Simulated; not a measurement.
# GaH2SOF: results and run times by method

GaH2SOF (SMILES O[S][GaH][F]) has 6 atoms, and is taken here as neutral and with spin multiplicity 1. A geometry optimisation at the PBE0-D4/def2-SVP level (88 basis functions) needed 50 s, on 1 thread of an Intel Xeon at 2.7 GHz. Every run below took under five minutes.

Neighbour distances at the start include: Ga–S 2.23 Å, Ga–F 1.77 Å, S–O 1.71 Å, Ga–H 1.57 Å. Geometry optimisations, computed with an electronic-structure code. Hardware for each run: 1 thread of an Intel Xeon at 2.7 GHz.
- PBE0-D4 (def2-SVP, 88 functions): 50 s; energy −2498.27395 hartree, dipole 1.97 D
- MP2 (def2-TZVP): 4.4 min; energy −2497.25422 hartree, correlation energy −0.87836 hartree

No cost ratio is given, since the runs differ in settings.

Neighbour distances at the start include: Ga–S 2.26 Å, Ga–F 1.75 Å, S–O 1.69 Å, Ga–H 1.56 Å. Geometry optimisation, run with an electronic-structure code. Settings: def2-SVP (88 functions). r²SCAN took 27 s on 2 threads of an Arm Neoverse V1. Result: energy −2498.72565 hartree, dipole 1.90 D.

The PBE0-D4/def2-SVP run was launched with `dft run input.yaml --threads 1 --pin off --max-ram 2560MiB --backend cpu --events-out ev --progress --plain --runs-dir out`.

Each time is the wall time of a single run on a shared host, where other jobs can slow it. The program was a development build of December 2026, and later builds may differ in speed. Unless noted, its times include a search for a lower state from other starts. The results hold for the settings shown, and need not be converged.
